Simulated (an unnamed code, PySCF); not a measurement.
C4H12OSi: results and run times by method

C4H12OSi has 18 atoms, and is taken here as neutral and with spin multiplicity 1. A run at the CCSD(T)/def2-SVP level (148 basis functions) finished in 27 s in the unnamed code, on 4 threads of an Arm Neoverse V2, building on an earlier run.

Neighbour distances include: Si–O 1.68 Å, Si–C 1.88 Å, C–O 1.43 Å, C–C 1.53 Å. Single points, run with the unnamed code. Settings: no search from other starts. Each run used 4 threads of an Arm Neoverse V2.

Method     Basis                      Energy (hartree)  Correlation energy (hartree)  HOMO–LUMO gap (eV)  Wall time  Notes
LDA        def2-TZVP (264 functions)  −521.27930        –                             6.05                1.6 s      started from an earlier run
BLYP-D4    def2-TZVP (264 functions)  −524.42089        –                             6.24                2.6 s      started from an earlier run
r²SCAN-D4  def2-TZVP (264 functions)  −524.34921        –                             6.98                5.5 s      started from an earlier run
HF         STO-3G (46 functions)      −516.10016        –                             20.67               0.15 s
PBE0-D4    def2-TZVP (264 functions)  −524.11858        –                             8.54                4.8 s      started from an earlier run
ωB97M-V    def2-TZVP (264 functions)  −524.36431        –                             12.48               12 s       started from an earlier run
MP2        def2-TZVP (264 functions)  −523.44198        −1.03736                      –                   3.9 s      10 frozen orbitals; started from an earlier run
CCSD(T)    def2-SVP (148 functions)   −523.00862        −0.97084                      –                   27 s       10 frozen orbitals; started from an earlier run

No ratio to LDA/def2-TZVP is drawn for the higher levels, because of different settings or a start from an earlier run.

Another geometry was used too. Neighbour distances include: Si–O 1.62 Å, Si–C 1.89 Å, C–O 1.40 Å, C–C 1.53 Å. NMR calculations, run with PySCF 2.14.0 (with in-house routines). Settings: density fitting. Hardware for each run: 1 thread of an Arm Neoverse V2.

Method   Basis                     Mean C shielding (ppm)  Mean H shielding (ppm)  HOMO–LUMO gap (eV)  Notes
KT3      pcSseg-1 (169 functions)  154.4                   29.94                   6.56                also field gradients
ωB97X-D  pcseg-1 (148 functions)   165.7                   30.13                   12.33               also fields on a grid

The CCSD(T)/def2-SVP run was launched with:
    dft run in.yaml --threads 4 --pin off --events-out ev --progress --plain --max-ram 4787MiB

Times are wall-clock times, each measured once on a host shared with other jobs, which makes it rough. The unnamed code was a development build of December 2026, and later builds may differ in speed. Results belong to these settings; their convergence is not shown here.
